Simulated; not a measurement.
# BiO4 at 2 levels of theory: results, times and hardware

The system is a crystal of composition BiO4. A run at the r²SCAN level (10 atoms, 6×6×6 k mesh) needed 16 s, on 1 thread of an Intel Xeon 6975P-C (Granite Rapids). Every run below took under a minute.

Cell: 10 atoms, space group P4/nbm, edges of 5.004, 5.004 and 6.285 Å, angles of 90°, 15.74 Å³ per atom. Single points with forces and stress, computed with an electronic-structure code. Settings: no spin polarisation. Each run used 1 thread of an Intel Xeon 6975P-C (Granite Rapids).
- PBE (plane waves to 420 eV with PAW; 4×4×4 mesh): 3.6 s; no gap, pressure 0.1 GPa, largest force 0.010 eV/Å
- r²SCAN (plane waves to 500 eV with PAW; 6×6×6 mesh): 16 s; no gap, pressure −3.8 GPa, largest force 0.266 eV/Å

No cost ratio is given, since the runs differ in settings.

The r²SCAN run was launched with `dft run input.yaml --threads 1 --pin off --max-ram 2560MiB --backend cpu --events-out ev --progress --plain --runs-dir out`.

Times are wall-clock times, each measured once on a shared host, where other jobs can slow it. The times of the program are those of a development build of December 2026. Results belong to these settings; their convergence is not shown here.
